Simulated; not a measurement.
# Timings for CH7PSSn: LDA, CCSD(T) and more

CH7PSSn (SMILES PS[CH2][SnH3]) has 11 atoms, and is taken here as neutral and with spin multiplicity 1. A run at the CCSD(T)/def2-TZVPP level (263 basis functions) took 3.7 min, on 4 threads of an Arm Neoverse V1. Every run below took under five minutes.

Neighbour distances include: Sn–C 2.16 Å, P–S 2.11 Å, C–S 1.81 Å, Sn–H 1.71 Å. Single points, computed with an electronic-structure code. Settings: core potential. Hardware for each run: 4 threads of an Arm Neoverse V1.

| Method | Basis | Energy (hartree) | Correlation energy (hartree) | HOMO–LUMO gap (eV) | Dipole (D) | Wall time | Notes |
| --- | --- | --- | --- | --- | --- | --- | --- |
| LDA | def2-TZVPP (263 functions) | −992.78700 | – | 4.06 | – | 1.4 s |  |
| BLYP-D4 | def2-TZVPP (263 functions) | −996.09937 | – | 4.14 | – | 2.7 s |  |
| B97M-V | def2-TZVPP (263 functions) | −995.99222 | – | 4.69 | – | 12 s |  |
| r²SCAN-D4 | def2-TZVPP (263 functions) | −996.17494 | – | 4.64 | 0.61 | 6.0 s | also forces |
| HSE06-D4 | def2-TZVPP (263 functions) | −995.84708 | – | 5.40 | – | 4.2 s |  |
| PBE0-D4 | def2-TZVPP (263 functions) | −995.86678 | – | 6.16 | – | 3.9 s |  |
| r²SCANh-D4 | def2-TZVPP (263 functions) | −996.15866 | – | 5.38 | – | 6.5 s |  |
| B2PLYP | def2-TZVPP (263 functions) | −995.66455 | – | – | – | 7.0 s | 15 frozen orbitals |
| MP2 | def2-QZVPP (489 functions) | −994.69775 | −1.10208 | – | – | 24 s | 15 frozen orbitals |
| RPA@PBE | def2-TZVPP (263 functions) | −994.90721 | −1.40027 | – | – | 6.5 s | 15 frozen orbitals |
| CCSD(T) | def2-TZVPP (263 functions) | −994.50817 | −0.93749 | – | – | 3.7 min | 15 frozen orbitals |

On like hardware and at like settings, B2PLYP/def2-TZVPP took about 4.8 times as long as LDA/def2-TZVPP, RPA@PBE/def2-TZVPP about 4.5 times and CCSD(T)/def2-TZVPP about 150 times. No ratio to LDA/def2-TZVPP is drawn for r²SCAN-D4/def2-TZVPP or MP2/def2-QZVPP, since the runs differ in settings.

The CCSD(T)/def2-TZVPP run was launched with `dft run in.yaml --threads 4 --pin off --events-out ev --progress --plain --max-ram 10444MiB`.

Each time is the wall time of a single run on a shared host, where other jobs can slow it. The times of the program are those of a development build of December 2026. Unless noted, its times include a search for a lower state from other starts. The results hold for the settings shown, and need not be converged.
